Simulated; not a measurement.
# Sn29H36 at 3 levels of theory: results, times and hardware

Sn29H36 has 65 atoms, and is taken here with a charge of +1 and with spin multiplicity 2. A run at the PBE0/def2-SVP level (934 basis functions) needed 8.9 min, on one NVIDIA H100 GPU and 11 threads of an AMD EPYC 7R13 (Zen 3).

Neighbour distances: Sn–Sn 2.82 to 2.83 Å, Sn–H 1.74 to 1.75 Å. Single points, computed with an electronic-structure code. Settings: def2-SVP (934 functions); unrestricted; density fitting; core potential. Each run used one NVIDIA H100 GPU and 11 threads of an AMD EPYC 7R13 (Zen 3).

| Method | Energy (hartree) | Wall time | Notes |
| --- | --- | --- | --- |
| LDA | −6226.83097 | 19 s | no search from other starts; started from an earlier run |
| PBE-D4 | −6236.74472 | 26 s | no search from other starts; started from an earlier run |
| PBE0 | −6236.88217 | 8.9 min | also forces |

No ratio to PBE-D4 is drawn for PBE0, since the runs differ in settings.

The PBE0 run was launched with `dft run in.yaml --threads 11 --pin off --events-out ev --progress --plain --max-ram 174080MiB --backend cuda --devices 0, --max-vram 75GiB`.

Times are wall-clock times, each measured once on a shared host, where other jobs can slow it. The program was a development build of December 2026, and later builds may differ in speed. Unless noted, its times include a search for a lower state from other starts. The results hold for the settings shown, and need not be converged.
